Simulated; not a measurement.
# What PBE and PBE0 cost for Rb4H4

Rb4H4 has 8 atoms, and is taken here with a charge of +1 and with spin multiplicity 2. A run at the PBE0-D4/def2-TZVP level (156 basis functions) needed 8.0 s, on 4 threads of an Arm Neoverse V1, building on an earlier run. Every run below took under a minute.

Neighbour distances: Rb–Rb 4.01 to 5.40 Å, Rb–H 2.58 to 2.94 Å. Single points, run with an electronic-structure code. Settings: def2-TZVP (156 functions); unrestricted; no search from other starts; core potential; started from an earlier run. Hardware for each run: 4 threads of an Arm Neoverse V1.
- PBE-D4: 6.0 s; energy −98.52799 hartree
- r²SCAN-D4: 14 s; energy −98.59537 hartree
- PBE0-D4: 8.0 s; energy −98.51757 hartree

No ratio to PBE-D4 is drawn for r²SCAN-D4 or PBE0-D4, because of a start from an earlier run.

The PBE0-D4 run was launched with `dft run in.yaml --threads 4 --pin off --events-out ev --progress --plain --max-ram 3916MiB`.

Each time is the wall time of a single run on a shared host, where other jobs can slow it. The program was a development build of December 2026, and later builds may differ in speed. The results hold for the settings shown, and need not be converged.
